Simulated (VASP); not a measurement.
# SbP: results and run times by method

The system is a crystal of composition SbP. A run at the r²SCAN level (2 atoms, 18×18×18 k mesh) needed 11 min in VASP, with 1 MPI rank on an AMD EPYC (Zen 5).

Cell: 2 atoms, space group R3m, edges of 4.184 Å, angles of 56.6°, 23.87 Å³ per atom. Single points with forces and stress, computed with VASP 6.6.1. Settings: an 18×18×18 k mesh; no spin polarisation.

| Method | Basis | Gap (eV) | Pressure (GPa) | Largest force (eV/Å) | Wall time | Hardware |
| --- | --- | --- | --- | --- | --- | --- |
| PBE | PAW (P, Sb), 520 eV | none | 0.0 | 0.024 | 3.2 min | 1 MPI rank, Intel Xeon 6975P-C (Granite Rapids) |
| r²SCAN | PAW (P, Sb), 550 eV | none | −1.2 | 0.147 | 11 min | 1 MPI rank, AMD EPYC (Zen 5) |

No cost ratio is given, since the runs differ in hardware and settings. The time of r²SCAN includes a first step with PBE, which took 2.9 min.

Each step of the r²SCAN run was launched with `mpirun -np 1 vasp_std > vasp.out`.

Times are wall-clock times, each measured once on a shared host, where other jobs can slow it. The results hold for the settings shown, and need not be converged.
